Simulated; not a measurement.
# The cost of calculations on C3H4F4O

C3H4F4O (SMILES OCC(F)(F)C(F)F) has 12 atoms, and is taken here as neutral and with spin multiplicity 3, which need not be its ground state. A run at the B3LYP/6-31G* level (128 basis functions) took 54 s, on 1 thread of an Arm Neoverse V1. Every run below took under a minute.

Neighbour distances include: C–F 1.34 to 1.36 Å, C–O 1.40 Å, C–C 1.52 to 1.53 Å, O–H 0.96 Å. Single points, computed with an electronic-structure code. Settings: unrestricted. Hardware for each run: 1 thread of an Arm Neoverse V1.

| Method | Basis | Energy (hartree) | Wall time |
| --- | --- | --- | --- |
| HF | 3-21G (80 functions) | −585.04162 | 7.2 s |
| B3LYP | 6-31G* (128 functions) | −591.00283 | 54 s |

No ratio is drawn from the two times, since the runs differ in settings.

The B3LYP/6-31G* run was launched with `dft run job.yaml --threads 1 --pin off --max-ram 3480MiB --events-out events.jsonl --progress --plain --runs-dir runs`.

Times are wall-clock times, each measured once on a shared host, where other jobs can slow it. The times of the program are those of a development build of December 2026. Unless noted, its times include a search for a lower state from other starts. Results belong to these settings; their convergence is not shown here.
